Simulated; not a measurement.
# What PBE and RPA@PBE cost for Zn10O10

Zn10O10 has 20 atoms, and is taken here as neutral and with spin multiplicity 1. A run at the RPA@PBE/def2-SVP level (450 basis functions) took 9.6 s, on one NVIDIA H100 GPU and 2 threads of an AMD EPYC 7R13 (Zen 3), building on an earlier run. Every run below took under ten seconds.

Neighbour distances: Zn–Zn 2.34 to 3.05 Å, Zn–O 1.76 to 2.29 Å, O–O 1.55 Å. Single points, run with an electronic-structure code. Settings: def2-SVP (450 functions); no search from other starts; started from an earlier run. Each run used one NVIDIA H100 GPU and 2 threads of an AMD EPYC 7R13 (Zen 3).

| Method | Energy (hartree) | Correlation energy (hartree) | HOMO–LUMO gap (eV) | Dipole (D) | Wall time | Notes |
| --- | --- | --- | --- | --- | --- | --- |
| PBE-D4 | −18539.99407 | – | 2.07 | 3.44 | 6.0 s | density fitting; also forces |
| r²SCAN-D4 | −18543.01304 | – | 2.33 | – | 6.0 s | density fitting |
| PBE0-D4 | −18540.19588 | – | 3.55 | – | 8.5 s | density fitting |
| MP2 | −18528.82062 | −4.93862 | – | – | 7.5 s | 100 frozen orbitals |
| RPA@PBE | −18530.02662 | −6.55352 | – | – | 9.6 s | 100 frozen orbitals |

No ratio to PBE-D4 is drawn for the higher levels, since the runs differ in settings.

The RPA@PBE run was launched with `dft run in.yaml --threads 2 --pin off --events-out ev --progress --plain --max-ram 20480MiB --backend cuda --devices 0, --max-vram 18GiB`.

Each time is the wall time of a single run on a host shared with other jobs, which makes it rough. Other jobs may have used the GPU too. The program was a development build of December 2026, and later builds may differ in speed. The results hold for the settings shown, and need not be converged.
